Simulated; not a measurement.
# Timings for SnSi3H10: r²SCAN, CCSD(T) and more

SnSi3H10 (SMILES [SiH3][SiH2][SnH2][SiH3]) has 14 atoms, and is taken here as neutral and with spin multiplicity 1. A run at the CCSD(T)/def2-SVP level (130 basis functions) finished in 75 s, on 2 threads of an AMD EPYC (Zen 3). Every run below took under five minutes.

Neighbour distances: Sn–Si 2.57 Å, Si–Si 2.34 Å, Sn–H 1.72 Å, Si–H 1.49 to 1.50 Å. Single points, computed with an electronic-structure code. Settings: core potential. Hardware for each run: 2 threads of an AMD EPYC (Zen 3).

| Method | Basis | Energy (hartree) | Correlation energy (hartree) | HOMO–LUMO gap (eV) | Dipole (D) | Wall time | Notes |
| --- | --- | --- | --- | --- | --- | --- | --- |
| PBE0 | def2-SVPD (184 functions) | −1088.12642 | – | 7.03 | 0.13 | 29 s | also forces |
| MP2 | def2-TZVPP (316 functions) | −1086.71053 | −0.72379 | – | – | 50 s | 19 frozen orbitals |
| CCSD(T) | def2-SVP (130 functions) | −1086.19874 | −0.52810 | – | – | 75 s | 19 frozen orbitals |

No ratio to PBE0/def2-SVPD is drawn for MP2/def2-TZVPP or CCSD(T)/def2-SVP, since the runs differ in settings.

Another geometry was used too. Neighbour distances: Sn–Si 2.53 to 2.55 Å, Si–Si 2.31 Å, Sn–H 1.70 Å, Si–H 1.45 to 1.47 Å. Single point, computed with an electronic-structure code. Settings: def2-SVP (130 functions); no search from other starts; core potential. r²SCAN-D4 took 5.7 s on 2 threads of an AMD EPYC (Zen 3). Result: energy −1088.47792 hartree.

The CCSD(T)/def2-SVP run was launched with `dft run input.yaml --threads 2 --pin off --max-ram 4350MiB --events-out events.jsonl --progress --plain --runs-dir runs`.

Each time is the wall time of a single run on a host shared with other jobs, which makes it rough. The times of the program are those of a development build of December 2026. Unless noted, its times include a search for a lower state from other starts. The results hold for the settings shown, and need not be converged.
